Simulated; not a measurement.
# Timings for Ga63BiP64: PBEsol and HSE06

The system is a supercell of composition Ga63BiP64 with a charge of +1 per cell. A run at the HSE06 level (128 atoms, 1×1×1 shifted k mesh) needed 7.3 min, on one NVIDIA GB300 GPU and 8 threads of an Arm Neoverse V2.

Cell: 128 atoms, edges of 15.382 Å, angles of 60°, 20.11 Å³ per atom. Single point with forces, populations and analysis of states, run with an electronic-structure code. Settings: plane waves to 420 eV with PAW; a 1×1×1 shifted k mesh; spin-polarised; symmetry off. HSE06 took 7.3 min on one NVIDIA GB300 GPU and 8 threads of an Arm Neoverse V2. Result: largest force 0.166 eV/Å.

At one k point in this cell, the results of HSE06 may be off.

Starting cell: 128 atoms, edges of 15.382 Å, angles of 60°, 20.11 Å³ per atom. Its atoms' positions may differ from those above. Relaxation of the atoms, run with an electronic-structure code. Further output: populations. Settings: plane waves to 420 eV with PAW; a 1×1×1 shifted k mesh; spin-polarised; symmetry off. PBEsol took 25 s on one NVIDIA GB300 GPU and 8 threads of an Arm Neoverse V2. Result: gap 0.21 eV, net moment 1.00 μB.

The HSE06 run was launched with `dft run in.yaml --threads 8 --pin off --max-ram 118750MiB --runs-dir r --events-out ev --progress --plain --backend cuda --devices 0,`.

Each time is the wall time of a single run on a host shared with other jobs, which makes it rough. Other jobs may have used the GPU too. The times of the program are those of a development build of December 2026. With spin, its times can include a search for a lower state. Gaps lie between the cell's highest filled and lowest empty level on the k mesh. The results hold for the settings shown, and need not be converged.
